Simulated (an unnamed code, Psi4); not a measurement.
# CH3O2: results and run times by method

CH3O2 (SMILES [O]CO) has 6 atoms, and is taken here as neutral and with spin multiplicity 2. A geometry optimisation at the MP2/def2-TZVPP level (135 basis functions) finished in 54 s in the unnamed code, on 2 threads of an Arm Neoverse V2.

Neighbour distances at the start: C–O 1.32 to 1.39 Å, O–H 0.96 Å, C–H 1.11 to 1.12 Å. Geometry optimisations, run with the unnamed code. Settings: def2-TZVPP (135 functions); unrestricted. Each one ran with 2 threads of an Arm Neoverse V2.

| Method | Energy (hartree) | Correlation energy (hartree) | Dipole (D) | Wall time | Notes |
| --- | --- | --- | --- | --- | --- |
| PBE-D4 | −190.16371 | – | 0.89 | 25 s |  |
| r²SCAN-D4 | −190.27082 | – | 0.63 | 72 s |  |
| B3LYP-D4 | −190.37220 | – | 0.86 | 32 s |  |
| B2PLYP | −190.22851 | – | – | 2.5 min | 3 frozen orbitals |
| MP2 | −189.97114 | −0.59917 | – | 54 s | 3 frozen orbitals |

No ratio to PBE-D4 is drawn for the higher levels, because of different settings or possibly different numbers of steps.

Neighbour distances: C–O 1.32 to 1.39 Å, O–H 0.96 Å, C–H 1.11 to 1.12 Å. Single points, computed with the unnamed code. Settings: def2-TZVPPD; unrestricted. Hardware for each run: 4 threads of an Intel Xeon at 2.5 GHz (Skylake/Cascade Lake).

| Method | Energy (hartree) | Correlation energy (hartree) | Wall time | Notes |
| --- | --- | --- | --- | --- |
| PBE-D4 | −190.16429 | – | 4.7 s |  |
| CCSD(T) | −190.02352 | −0.65300 | 1.7 min | 3 frozen orbitals |

No cost ratio is given, since the runs differ in settings.

Another geometry was used too. Neighbour distances: C–O 1.27 to 1.40 Å, O–H 0.96 Å, C–H 1.14 Å. Single points, computed with Psi4 1.11. Settings: unrestricted.

| Method | Basis | Energy (hartree) | Correlation energy (hartree) | Dipole (D) | Notes |
| --- | --- | --- | --- | --- | --- |
| FT97 | 6-311+G** (84 functions) | −190.23734 | – | 3.76 | also forces |
| HF | def2-TZVP (111 functions) | −189.35612 | – | 3.08 |  |
| ωB97X-V | def2-TZVP (111 functions) | −190.28849 | – | 3.47 |  |
| B2PLYP | def2-TZVP (111 functions) | −190.21546 | – | – | 3 frozen orbitals; density fitting for correlation |
| MP2 | def2-TZVP (111 functions) | −189.94910 | −0.59298 | – | 3 frozen orbitals |

No ratio to FT97/6-311+G** is drawn for ωB97X-V/def2-TZVP, B2PLYP/def2-TZVP or MP2/def2-TZVP, since the runs differ in hardware and settings.

The MP2/def2-TZVPP run was launched with `dft run input.yaml --threads 2 --pin off --max-ram 5120MiB --backend cpu --events-out ev --progress --plain --runs-dir out`.

Each time is the wall time of a single run on a shared host, where other jobs can slow it. The times of the unnamed code are those of a development build of December 2026. Unless noted, its times include a search for a lower state from other starts. Results belong to these settings; their convergence is not shown here.
